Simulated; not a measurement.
Timings for Mg2Si3N3: PBE and r²SCAN

The system is a crystal of composition Mg2Si3N3. A run at the r²SCAN level (8 atoms, 8×8×6 k mesh) needed 6.4 min, on 1 thread of an Intel Xeon Platinum 8375C (Ice Lake).

Cell: 8 atoms, space group Cm, edges of 4.441, 4.441 and 5.950 Å, angles of 100°, 100° and 98°, 14.01 Å³ per atom. Single points with forces and stress, computed with an electronic-structure code. Settings: no spin polarisation. Each one ran with 1 thread of an Intel Xeon Platinum 8375C (Ice Lake).

Method  Basis        k mesh  Gap (eV)  Pressure (GPa)  Largest force (eV/Å)  Wall time  Notes
PBE     PAW, 420 eV  6×6×4   none      0.0             0.020                 13 s
r²SCAN  PAW, 500 eV  8×8×6   none      −2.8            0.224                 6.4 min    also bands on a path, DOS, Bader charges, populations and fields on a grid

No cost ratio is given, since the runs differ in settings.

The r²SCAN run was launched with:
    dft run input.yaml --threads 1 --pin off --max-ram 2560MiB --backend cpu --events-out ev --progress --plain --runs-dir out

Each time is the wall time of a single run on a shared host, where other jobs can slow it. The times of the program are those of a development build of December 2026. The results hold for the settings shown, and need not be converged.
